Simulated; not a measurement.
# WAl6: results and run times by method

WAl6 has 7 atoms, and is taken here as neutral and with spin multiplicity 1. A run at the CCSD(T)/def2-TZVP level (262 basis functions) took 9.0 min, on 4 threads of an Arm Neoverse V1, building on an earlier run. Every run below took under ten minutes.

Neighbour distances: W–Al 2.46 Å. Single points, run with an electronic-structure code. Settings: core potential. Hardware for each run: 4 threads of an Arm Neoverse V1.

| Method | Basis | Energy (hartree) | Correlation energy (hartree) | HOMO–LUMO gap (eV) | Wall time | Notes |
| --- | --- | --- | --- | --- | --- | --- |
| PBE-D4 | def2-TZVP (262 functions) | −1521.00112 | – | 0.92 | 6.0 s | no search from other starts; started from an earlier run |
| r²SCAN-D4 | def2-TZVP (262 functions) | −1521.58194 | – | 1.00 | 14 s | no search from other starts; started from an earlier run |
| B3LYP-D3(BJ) | def2-mTZVP (168 functions) | −1521.82263 | – | – | 17 s | also forces |
| PBE0-D4 | def2-TZVP (262 functions) | −1521.02936 | – | 1.89 | 11 s | no search from other starts; started from an earlier run |
| r²SCAN0-D4 | def2-TZVP (262 functions) | −1521.46907 | – | 1.94 | 18 s | no search from other starts; started from an earlier run |
| RPA@PBE | def2-TZVP (262 functions) | −1519.05956 | −1.39575 | – | 13 s | 30 frozen orbitals; no search from other starts; started from an earlier run |
| CCSD(T) | def2-TZVP (262 functions) | −1518.75675 | −1.02605 | – | 9.0 min | 30 frozen orbitals; no search from other starts; started from an earlier run |

No ratio to PBE-D4/def2-TZVP is drawn for the higher levels, because of different settings or a start from an earlier run.

The CCSD(T)/def2-TZVP run was launched with `dft run in.yaml --threads 4 --pin off --events-out ev --progress --plain --max-ram 4787MiB`.

Times are wall-clock times, each measured once on a shared host, where other jobs can slow it. The times of the program are those of a development build of December 2026. Unless noted, its times include a search for a lower state from other starts. Results belong to these settings; their convergence is not shown here.
